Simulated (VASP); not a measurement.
# Timings for Zr2CrN2: PBE and r²SCAN

The system is a crystal of composition Zr2CrN2. A run at the r²SCAN level (10 atoms, 6×6×10 k mesh) finished in 35 min in VASP, with 1 MPI rank on an Intel Xeon.

Cell: 10 atoms, space group P4/mbm, edges of 6.134, 6.134 and 3.122 Å, angles of 90°, 11.75 Å³ per atom. Single points with forces and stress, computed with VASP 6.6.1. Settings: a 6×6×10 k mesh; no spin polarisation.
- PBE (plane waves to 600 eV with PAW (Cr_pv, N, Zr_sv); also fields on a grid): 6.2 min with 1 MPI rank on a virtual AMD Turin; no gap, pressure 0.0 GPa, largest force 0.013 eV/Å
- r²SCAN (plane waves to 660 eV with PAW (Cr_pv, N, Zr_sv)): 35 min with 1 MPI rank on an Intel Xeon; no gap, pressure −2.0 GPa, largest force 0.111 eV/Å

No ratio is drawn from the two times, since the runs differ in hardware and settings. The time of r²SCAN includes a first step with PBE, which took 9.9 min. A busy host probably lengthened the run of PBE.

Each step of the r²SCAN run was launched with `mpirun -np 1 vasp_std > vasp.out`.

Each time is the wall time of a single run on a host shared with other jobs, which makes it rough. Results belong to these settings; their convergence is not shown here.
